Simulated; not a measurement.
What PBE and CCSD(T) cost for NbAlH3O3Cl5

NbAlH3O3Cl5 has 13 atoms, and is taken here as neutral and with spin multiplicity 1. A run at the CCSD(T)/def2-TZVPP level needed 42 s, on one NVIDIA H100 GPU and 4 threads of an AMD EPYC 7R13 (Zen 3). Every run below took under a minute.

Neighbour distances include: Nb–Cl 2.26 to 2.64 Å, Nb–Al 3.29 Å, Nb–O 2.08 Å, Al–Cl 2.28 Å. Single points, computed with an electronic-structure code. Settings: def2-TZVPP; core potential. Each one ran with one NVIDIA H100 GPU and 4 threads of an AMD EPYC 7R13 (Zen 3).

Method     Energy (hartree)  Dipole (D)  Wall time  Notes
LDA        −2818.43704       0.77        5.0 s      also forces
PBE-D4     −2827.33898       0.79        4.3 s      also forces
B97M-V     −2827.90115       0.83        5.5 s      also forces
r²SCAN-D4  −2828.37479       0.83        6.6 s      also forces
B3LYP-D4   −2828.73966       0.83        4.4 s      also forces
PBE0-D4    −2827.48996       0.83        5.4 s      also forces
ωB97M-V    −2828.32080       0.86        6.4 s      also forces
B2PLYP     −2827.61541       –           4.8 s
MP2        −2825.03750       –           4.0 s
CCSD(T)    −2825.18590       –           42 s

No ratio to PBE-D4 is drawn for the higher levels, because of different settings or a GPU on a shared host.

Each time is the wall time of a single run on a shared host, where other jobs can slow it. Other jobs may have used the GPU too. The times of the program are those of a development build of December 2026. Unless noted, its times include a search for a lower state from other starts. The results hold for the settings shown, and need not be converged.
